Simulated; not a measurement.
# The cost of calculations on C4H5Cl

C4H5Cl (SMILES ClC1=CCC1) has 10 atoms, and is taken here as neutral and with spin multiplicity 3, which need not be its ground state. A run at the r²SCAN-D4/def2-SVP level (99 basis functions) needed 2.7 s, on 2 threads of an Intel Xeon at 2.7 GHz. Every run below took under a minute.

Neighbour distances: C–Cl 1.71 Å, C–C 1.33 to 1.55 Å, C–H 1.07 to 1.09 Å. Single point, run with an electronic-structure code. Settings: def2-SVP (99 functions); unrestricted; no search from other starts. r²SCAN-D4 took 2.7 s on 2 threads of an Intel Xeon at 2.7 GHz. Result: energy −615.04559 hartree.

Another geometry was used too. Neighbour distances: C–Cl 1.71 Å, C–C 1.33 to 1.56 Å, C–H 1.08 to 1.09 Å. Single point with forces, computed with an electronic-structure code. Settings: ANO-RCC-VTZP (224 functions); unrestricted. PBEsol-D3(BJ)-ATM took 12 s on 4 threads of an Arm Neoverse V1. Result: energy −615.23477 hartree, dipole 1.52 D.

The r²SCAN-D4/def2-SVP run was launched with `dft run input.yaml --threads 2 --pin off --max-ram 4350MiB --events-out events.jsonl --progress --plain --runs-dir runs`.

Each time is the wall time of a single run on a host shared with other jobs, which makes it rough. The times of the program are those of a development build of December 2026. Unless noted, its times include a search for a lower state from other starts. The results hold for the settings shown, and need not be converged.
